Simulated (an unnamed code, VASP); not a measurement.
# Timings for Ni2Hg2OF6: PBE and r²SCAN

The system is a periodic cell of composition Ni2Hg2OF6. A run at the r²SCAN+U level (22 atoms, 5×5×5 k mesh) took 11 min in VASP, with 4 MPI ranks on an AMD EPYC 7R13 (Zen 3).

Cell: 22 atoms, space group Fd-3m, edges of 7.436 Å, angles of 120°, 120° and 90°, 13.21 Å³ per atom. Single point with forces, stress and populations, run with the unnamed code. Settings: plane waves to 420 eV with PAW; a 4×4×4 k mesh; spin-polarised; PBE. Result: no gap, pressure −0.4 GPa, largest force 0.131 eV/Å.

Another cell: 22 atoms, space group Fd-3m, edges of 7.302 Å, angles of 60°, 12.51 Å³ per atom. Single point with forces and stress, run with VASP 6.6.1. Settings: plane waves to 660 eV with PAW (F, Hg, Ni, O); a 5×5×5 k mesh; no spin polarisation. r²SCAN+U (U = 2.5 eV on Ni) took 11 min with 4 MPI ranks on an AMD EPYC 7R13 (Zen 3). Result: no gap, pressure −1.1 GPa, largest force 0.290 eV/Å.

The time of r²SCAN+U includes a first step with PBE, which took 3.3 min.

Each step of the r²SCAN+U run was launched with `mpirun -np 4 vasp_std > vasp.out`.

Times are wall-clock times, each measured once on a shared host, where other jobs can slow it. The unnamed code was a development build of December 2026. Results belong to these settings; their convergence is not shown here.
